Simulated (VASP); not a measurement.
# The cost of calculations on IrRh3

The system is a crystal of composition IrRh3. A run at the r²SCAN level (4 atoms, 12×12×12 k mesh) needed 82 min in VASP, with 1 MPI rank on an Intel Xeon.

Cell: 4 atoms, space group I4/mmm, edges of 4.675 Å, angles of 131.9°, 131.9° and 70.4°, 13.89 Å³ per atom. Single points with forces and stress, run with VASP 6.6.1. Settings: no spin polarisation.
- PBE (plane waves to 520 eV with PAW (Ir, Rh_pv); 6×6×6 mesh; also fields on a grid): 30 s with 1 MPI rank on an Intel Xeon 6975P-C (Granite Rapids); no gap, pressure 5.3 GPa
- r²SCAN (plane waves to 550 eV with PAW (Ir, Rh_pv); 12×12×12 mesh; symmetry off): 82 min with 1 MPI rank on an Intel Xeon; no gap, pressure −0.1 GPa

No ratio is drawn from the two times, since the runs differ in hardware and settings. The time of r²SCAN includes a first step with PBE, which took 20 min.

Each step of the r²SCAN run was launched with `mpirun -np 1 vasp_std > vasp.out`.

Times are wall-clock times, each measured once on a host shared with other jobs, which makes it rough. Results belong to these settings; their convergence is not shown here.
